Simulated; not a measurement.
# How long does PBE0 take for AsNH4?

AsNH4 has 6 atoms, and is taken here as neutral and with spin multiplicity 3, which need not be its ground state. A geometry optimisation at the PBE0/def2-TZVP level (103 basis functions) took 32 s, on 1 thread of an Arm Neoverse V2. Every run below took under a minute.

Neighbour distances at the start: As–N 1.81 Å, As–H 1.72 Å, N–H 1.01 Å. Geometry optimisation, computed with an electronic-structure code. Settings: def2-TZVP (103 functions); unrestricted. PBE0 took 32 s on 1 thread of an Arm Neoverse V2. Result: energy −2292.60515 hartree, dipole 1.45 D.

Another geometry was used too. Neighbour distances: As–N 1.85 Å, As–H 1.52 to 1.54 Å, N–H 1.01 Å. Single point with forces, computed with an electronic-structure code. Settings: def2-SVP (66 functions); unrestricted. PBE-D4 took 3.4 s on 2 threads of an Intel Xeon Platinum 8375C (Ice Lake). Result: energy −2292.09853 hartree, dipole 1.06 D.

The PBE0/def2-TZVP run was launched with `dft run in.yaml --threads 1 --pin off --events-out ev --progress --plain --max-ram 2176MiB`.

Each time is the wall time of a single run on a host shared with other jobs, which makes it rough. The times of the program are those of a development build of December 2026. Unless noted, its times include a search for a lower state from other starts. Results belong to these settings; their convergence is not shown here.
